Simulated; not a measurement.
# Timings for CH4AlPSi: HF and r²SCAN

CH4AlPSi has 8 atoms, and is taken here as neutral and with spin multiplicity 1. A run at the r²SCAN-D4/def2-SVP level (88 basis functions) needed 1.5 s, on 1 thread of an Intel Xeon 6975P-C (Granite Rapids). Every run below took under ten seconds.

Neighbour distances include: Si–P 2.25 Å, Al–P 2.79 Å, Al–Si 2.78 Å, C–P 1.89 Å. Single points, run with an electronic-structure code. Hardware for each run: 1 thread of an Intel Xeon 6975P-C (Granite Rapids).

| Method | Basis | Energy (hartree) | Wall time | Notes |
| --- | --- | --- | --- | --- |
| r²SCAN-D4 | def2-SVP (88 functions) | −913.30157 | 1.5 s | no search from other starts |
| HF | STO-3G (36 functions) | −901.15306 | 0.16 s |  |

No cost ratio is given, since the runs differ in settings.

The r²SCAN-D4/def2-SVP run was launched with `dft run input.yaml --threads 1 --pin off --max-ram 2610MiB --events-out events.jsonl --progress --plain --runs-dir runs`.

Times are wall-clock times, each measured once on a shared host, where other jobs can slow it. The times of the program are those of a development build of December 2026. Unless noted, its times include a search for a lower state from other starts. The results hold for the settings shown, and need not be converged.
